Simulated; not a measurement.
# What PBE and CCSD(T) cost for CH4OS

CH4OS has 7 atoms, and is taken here as neutral and with spin multiplicity 1. A run at the CCSD(T)/def2-TZVPP level (160 basis functions) finished in 25 s, on 2 threads of an Arm Neoverse V1. Every run below took under a minute.

Neighbour distances: C–S 1.60 Å, O–H 0.96 Å, C–H 1.09 Å. No bond of normal length joins H2O and CH2S, which come within 2.93 Å. Single points, run with an electronic-structure code. Settings: def2-TZVPP (160 functions). Each one ran with 2 threads of an Arm Neoverse V1.

| Method | Energy (hartree) | Correlation energy (hartree) | HOMO–LUMO gap (eV) | Wall time | Notes |
| --- | --- | --- | --- | --- | --- |
| PBE-D4 | −513.65118 | – | – | 1.4 s |  |
| r²SCAN-D4 | −513.86217 | – | – | 2.8 s |  |
| B3LYP-D4 | −513.98435 | – | – | 2.3 s |  |
| PBE0-D4 | −513.68441 | – | 4.24 | 2.1 s |  |
| ωB97M-V | −513.88317 | – | – | 6.0 s |  |
| CCSD(T) | −513.27080 | −0.65476 | – | 25 s | 7 frozen orbitals |

At the same numerical settings on the same kind of machine, r²SCAN-D4 took about 2.0 times as long as PBE-D4, ωB97M-V about 4.5 times and CCSD(T) about 18 times.

The CCSD(T) run was launched with `dft run in.yaml --threads 2 --pin off --events-out ev --progress --plain --max-ram 4352MiB`.

Times are wall-clock times, each measured once on a host shared with other jobs, which makes it rough. The program was a development build of December 2026, and later builds may differ in speed. Unless noted, its times include a search for a lower state from other starts. The results hold for the settings shown, and need not be converged.
